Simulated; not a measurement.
How long does CCSD(T) take for CH3BClFZn?

CH3BClFZn has 8 atoms, and is taken here as neutral and with spin multiplicity 1. A run at the CCSD(T)/def2-TZVPP level (241 basis functions) finished in 2.9 min, on 4 threads of an Arm Neoverse V2. Every run below took under five minutes.

Neighbour distances include: Zn–F 1.75 Å, Zn–C 2.02 Å, Zn–B 2.38 Å, C–Cl 1.77 Å. Single points, computed with an electronic-structure code. Each run used 4 threads of an Arm Neoverse V2.

Method     Basis                       Energy (hartree)  Correlation energy (hartree)  HOMO–LUMO gap (eV)  Dipole (D)  Wall time  Notes
PBE-D4     def2-TZVPP (241 functions)  −2403.66105       –                             4.22                1.89        2.3 s      also forces
r²SCAN-D4  def2-TZVPP (241 functions)  −2404.17527       –                             4.64                1.95        5.5 s      also forces
B3LYP-D4   def2-TZVPP (241 functions)  −2404.38198       –                             5.79                2.03        5.5 s      also forces
PBE0-D4    def2-TZVPP (241 functions)  −2403.72322       –                             6.20                –           3.2 s
ωB97X-V    def2-TZVPP (241 functions)  −2404.01079       –                             10.47               –           8.0 s
B2PLYP     def2-TZVPP (241 functions)  −2403.77444       –                             –                   –           6.0 s      17 frozen orbitals
MP2        def2-QZVPP (431 functions)  −2402.51410       −1.32192                      –                   –           19 s       17 frozen orbitals
CCSD(T)    def2-TZVPP (241 functions)  −2402.38106       −1.25265                      –                   –           2.9 min    17 frozen orbitals

With matching settings and hardware, r²SCAN-D4/def2-TZVPP took about 2.4 times as long as PBE-D4/def2-TZVPP, and B3LYP-D4/def2-TZVPP about 2.4 times. No ratio to PBE-D4/def2-TZVPP is drawn for the other higher levels, since the runs differ in settings.

The CCSD(T)/def2-TZVPP run was launched with:
    dft run in.yaml --threads 4 --pin off --events-out ev --progress --plain --max-ram 10444MiB

Each time is the wall time of a single run on a host shared with other jobs, which makes it rough. The program was a development build of December 2026, and later builds may differ in speed. Unless noted, its times include a search for a lower state from other starts. The results hold for the settings shown, and need not be converged.
